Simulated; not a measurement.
What PBE and MP2 cost for MoI4

MoI4 has 5 atoms, and is taken here as neutral and with spin multiplicity 1. A run at the MP2/def2-TZVP level (240 basis functions) took 31 s, on 4 threads of an Intel Xeon Platinum 8375C (Ice Lake), building on an earlier run.

Neighbour distances: Mo–I 2.58 Å. Single points, computed with an electronic-structure code. Settings: no search from other starts. Each one ran with 4 threads of an Intel Xeon Platinum 8375C (Ice Lake).

Method      Basis                      Energy (hartree)  Correlation energy (hartree)  HOMO–LUMO gap (eV)  Wall time  Notes
PBE-D4      def2-TZVP (240 functions)  −1259.20565       –                             –                   5.5 s      core potential; started from an earlier run
r²SCAN-D4   def2-TZVP (240 functions)  −1259.70883       –                             –                   7.0 s      core potential; started from an earlier run
HF          STO-3G (135 functions)     −31338.93112      –                             8.81                14 s
BHLYP-D4    def2-TZVP (240 functions)  −1258.89198       –                             3.63                22 s       core potential; started from an earlier run
PBE0-D4     def2-TZVP (240 functions)  −1259.24789       –                             1.46                15 s       core potential; started from an earlier run
r²SCANh-D4  def2-TZVP (240 functions)  −1259.64136       –                             0.45                11 s       core potential; started from an earlier run
MP2         def2-TZVP (240 functions)  −1256.74026       −2.44919                      –                   31 s       16 frozen orbitals; core potential; started from an earlier run

No ratio to PBE-D4/def2-TZVP is drawn for the higher levels, because of a start from an earlier run.

The MP2/def2-TZVP run was launched with:
    dft run in.yaml --threads 4 --pin off --events-out ev --progress --plain --max-ram 8704MiB

Times are wall-clock times, each measured once on a host shared with other jobs, which makes it rough. The program was a development build of December 2026, and later builds may differ in speed. Results belong to these settings; their convergence is not shown here.
